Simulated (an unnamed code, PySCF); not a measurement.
# How long does CCSD(T) take for C2H7PSi2?

C2H7PSi2 (SMILES C#C[SiH2][SiH2]P) has 12 atoms, and is taken here as neutral and with spin multiplicity 1. A run at the CCSD(T)/def2-SVP level (117 basis functions) needed 9.0 s in the unnamed code, on 2 threads of an Intel Xeon at 2.7 GHz.

Neighbour distances include: Si–P 2.28 Å, Si–Si 2.35 Å, Si–C 1.84 Å, C–C 1.22 Å. Single points, run with the unnamed code. Each run used 2 threads of an Intel Xeon at 2.7 GHz.
- MP2 (def2-TZVPP, 286 functions; 17 frozen orbitals): 9.6 s; energy −999.12781 hartree, correlation energy −0.70583 hartree
- CCSD(T) (def2-SVP, 117 functions; 17 frozen orbitals): 9.0 s; energy −998.67236 hartree, correlation energy −0.66303 hartree

No ratio is drawn from the two times, since the runs differ in settings.

Another geometry was used too. Neighbour distances include: Si–P 2.24 Å, Si–Si 2.33 Å, Si–C 1.85 Å, C–C 1.20 Å. TDDFT calculation with polarisability and fields on a grid, run with PySCF 2.14.0 (with in-house routines). Settings: def2-SVPD (168 functions); density fitting; PBE0 (6 singlets and 2 triplets). Result: lowest singlet excitation 5.80 eV, HOMO–LUMO gap 6.77 eV.

Neighbour distances include: Si–P 2.24 Å, Si–Si 2.33 Å, Si–C 1.85 Å, C–C 1.20 Å. Single point, run with the unnamed code. Settings: def2-SVP (117 functions); no search from other starts. r²SCAN-D4 took 1.7 s on 2 threads of an Intel Xeon at 2.7 GHz. Result: energy −1000.21355 hartree.

The CCSD(T)/def2-SVP run was launched with `dft run input.yaml --threads 2 --pin off --max-ram 4350MiB --events-out events.jsonl --progress --plain --runs-dir runs`.

Times are wall-clock times, each measured once on a host shared with other jobs, which makes it rough. The unnamed code was a development build of December 2026, and later builds may differ in speed. Unless noted, its times include a search for a lower state from other starts. The results hold for the settings shown, and need not be converged.
